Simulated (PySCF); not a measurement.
# The cost of calculations on CH8GeN2OSi

CH8GeN2OSi (SMILES O=CN[SiH2][NH][GeH3]) has 14 atoms, and is taken here as neutral and with spin multiplicity 1. An NMR calculation at the PBE0/pcSseg-1 level (173 basis functions) needed 31 s in PySCF, on 1 thread of an Arm Neoverse V2.

Neighbour distances include: Ge–N 1.85 Å, Si–N 1.71 to 1.79 Å, C–O 1.21 Å, C–N 1.36 Å. NMR calculations, run with PySCF 2.14.0 (with in-house routines). Settings: density fitting. Each one ran with 1 thread of an Arm Neoverse V2.

| Method | Basis | Mean C shielding (ppm) | Mean H shielding (ppm) | HOMO–LUMO gap (eV) | Wall time | Notes |
| --- | --- | --- | --- | --- | --- | --- |
| B97-2 | pcSseg-2 (362 functions) | 13.5 | 26.65 | 6.83 | 87 s |  |
| PBE0 | pcSseg-1 (173 functions) | 15.5 | 26.64 | 7.28 | 31 s | also field gradients and fields on a grid |

No cost ratio is given, since the runs differ in settings.

Each time is the wall time of a single run on a host shared with other jobs, which makes it rough. The results hold for the settings shown, and need not be converged.
